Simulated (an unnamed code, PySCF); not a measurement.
C2H10N2Si: results and run times by method

C2H10N2Si (SMILES CN[SiH2]NC) has 15 atoms, and is taken here as neutral and with spin multiplicity 1. A run at the CCSD(T)/def2-TZVPP level (306 basis functions) took 19 min in the unnamed code, on 4 threads of an Arm Neoverse V1.

Neighbour distances include: Si–N 1.71 Å, C–N 1.44 to 1.45 Å, Si–H 1.49 Å, N–H 1.01 Å. Single points, computed with the unnamed code. Hardware for each run: 4 threads of an Arm Neoverse V1.

Method     Basis                       Energy (hartree)  Correlation energy (hartree)  HOMO–LUMO gap (eV)  Dipole (D)  Wall time  Notes
PBE-D4     def2-TZVPP (306 functions)  −480.95402        –                             5.48                1.10        3.6 s      also forces
r²SCAN-D4  def2-TZVPP (306 functions)  −481.21192        –                             6.29                1.10        7.0 s      also forces
PBE0-D4    def2-TZVPP (306 functions)  −481.00811        –                             7.64                –           4.3 s
ωB97M-V    def2-TZVPP (306 functions)  −481.23163        –                             11.43               1.04        16 s       also forces
ωB97X-V    def2-TZVPP (306 functions)  −481.24985        –                             11.94               –           11 s
B2PLYP     def2-TZVPP (306 functions)  −481.06423        –                             –                   –           8.0 s      9 frozen orbitals
MP2        def2-QZVPP (598 functions)  −480.50616        −0.96758                      –                   –           41 s       9 frozen orbitals
CCSD(T)    def2-TZVPP (306 functions)  −480.51519        −0.99574                      –                   –           19 min     9 frozen orbitals

On like hardware and at like settings, r²SCAN-D4/def2-TZVPP took about 2.0 times as long as PBE-D4/def2-TZVPP, and ωB97M-V/def2-TZVPP about 4.5 times. No ratio to PBE-D4/def2-TZVPP is drawn for the other higher levels, since the runs differ in settings.

Neighbour distances include: Si–N 1.71 Å, C–N 1.44 to 1.45 Å, Si–H 1.49 Å, N–H 1.01 Å. Single points with forces, run with PySCF 2.14.0. Hardware for each run: 1 thread of an Arm Neoverse V2.

Method  Basis                    Energy (hartree)  Correlation energy (hartree)  HOMO–LUMO gap (eV)  Dipole (D)  Notes
BLYP    6-31G** (124 functions)  −481.13099        –                             5.81                1.09
M06-2X  6-31G** (124 functions)  −481.12430        –                             10.16               0.97
MP2     6-31G (69 functions)     −479.71640        −0.45310                      –                   –           9 frozen orbitals

The CCSD(T)/def2-TZVPP run was launched with:
    dft run in.yaml --threads 4 --pin off --events-out ev --progress --plain --max-ram 10444MiB

Times are wall-clock times, each measured once on a host shared with other jobs, which makes it rough. The times of the unnamed code are those of a development build of December 2026. Unless noted, its times include a search for a lower state from other starts. The results hold for the settings shown, and need not be converged.
